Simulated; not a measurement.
# CH5Al2F at 2 levels of theory: results, times and hardware

CH5Al2F has 9 atoms, and is taken here with a charge of −1 and with spin multiplicity 2. A run at the PBE-QIDH/def2-mTZVP level (97 basis functions) needed 14 s, on 2 threads of an Arm Neoverse V1. Every run below took under a minute.

Neighbour distances include: Al–Al 2.60 Å, Al–F 1.66 Å, Al–C 1.96 Å, Al–H 1.59 to 1.60 Å. Single points with forces, computed with an electronic-structure code. Settings: unrestricted. Hardware for each run: 2 threads of an Arm Neoverse V1.
- B97M-V (def2-SVPD, 131 functions): 34 s; energy −625.48247 hartree
- PBE-QIDH (def2-mTZVP, 97 functions; 12 frozen orbitals): 14 s; energy −625.31316 hartree

No ratio is drawn from the two times, since the runs differ in settings.

The PBE-QIDH/def2-mTZVP run was launched with `dft run in.yaml --threads 2 --pin off --events-out ev --progress --plain --max-ram 4352MiB`.

Each time is the wall time of a single run on a host shared with other jobs, which makes it rough. The program was a development build of December 2026, and later builds may differ in speed. Unless noted, its times include a search for a lower state from other starts. Results belong to these settings; their convergence is not shown here.
